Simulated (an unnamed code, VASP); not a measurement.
# The cost of calculations on Al47O72

The system is a supercell of composition Al47O72 with a charge of −3 per cell. A run at the HSE06 level (119 atoms, 1×1×1 shifted k mesh) finished in 21 s in the unnamed code, on one NVIDIA GB200 GPU and 8 threads of an Arm Neoverse V2.

Cell: 119 atoms, edges of 9.548, 9.548 and 13.014 Å, angles of 90°, 90° and 120°, 8.63 Å³ per atom. Single point with forces, populations and analysis of states, computed with the unnamed code. Settings: plane waves to 420 eV with PAW; a 1×1×1 shifted k mesh; no spin polarisation; symmetry off. HSE06 took 21 s on one NVIDIA GB200 GPU and 8 threads of an Arm Neoverse V2. Result: gap 8.10 eV, largest force 0.251 eV/Å.

Cell: 119 atoms, edges of 9.548, 9.548 and 13.014 Å, angles of 90°, 90° and 120°, 8.63 Å³ per atom. Its atoms' positions may differ from those above. Single point with forces and stress, run with VASP 6.6.1. Settings: plane waves to 520 eV with PAW (Al, O); a 1×1×1 shifted k mesh; no spin polarisation; symmetry off; PBEsol. Result: largest force 0.036 eV/Å.

The HSE06 run was launched with `dft run in.yaml --threads 8 --pin off --max-ram 118750MiB --runs-dir r --events-out ev --progress --plain --backend cuda --devices 0, --max-vram 170GiB`.

Each time is the wall time of a single run on a shared host, where other jobs can slow it. Other jobs may have used the GPU too. The times of the unnamed code are those of a development build of December 2026. Gaps lie between the cell's highest filled and lowest empty level on the k mesh. The 1×1×1 mesh is coarse, and a denser one would cost more. The results hold for the settings shown, and need not be converged.
